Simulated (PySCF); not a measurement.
# What OPBE and B3LYP cost for C4H5O

C4H5O (SMILES [CH2]C(=O)C=C) has 10 atoms, and is taken here as neutral and with spin multiplicity 2. A run at the B3LYP-D3(BJ)/def2-TZVP level (185 basis functions) took 23 s in PySCF, on 1 thread of an Arm Neoverse N1. Every run below took under a minute.

Neighbour distances: C–O 1.23 Å, C–C 1.34 to 1.49 Å, C–H 1.09 Å. Single points, computed with PySCF 2.14.0 (with in-house routines). Settings: def2-TZVP (185 functions); unrestricted; density fitting. Hardware for each run: 1 thread of an Arm Neoverse N1.
- OPBE: 30 s; energy −230.55293 hartree, dipole 2.66 D
- B3LYP-D3(BJ): 23 s; energy −230.68303 hartree, dipole 2.83 D
- LC-ωPBE: 42 s; energy −230.50175 hartree, dipole 2.87 D
- PBE0-D3(BJ): 24 s; energy −230.39630 hartree, dipole 2.80 D

With matching settings and hardware, PBE0-D3(BJ) took about 0.81 times as long as OPBE. A ratio under one can come from fewer iterations or a quieter host.

Each time is the wall time of a single run on a shared host, where other jobs can slow it. The results hold for the settings shown, and need not be converged.
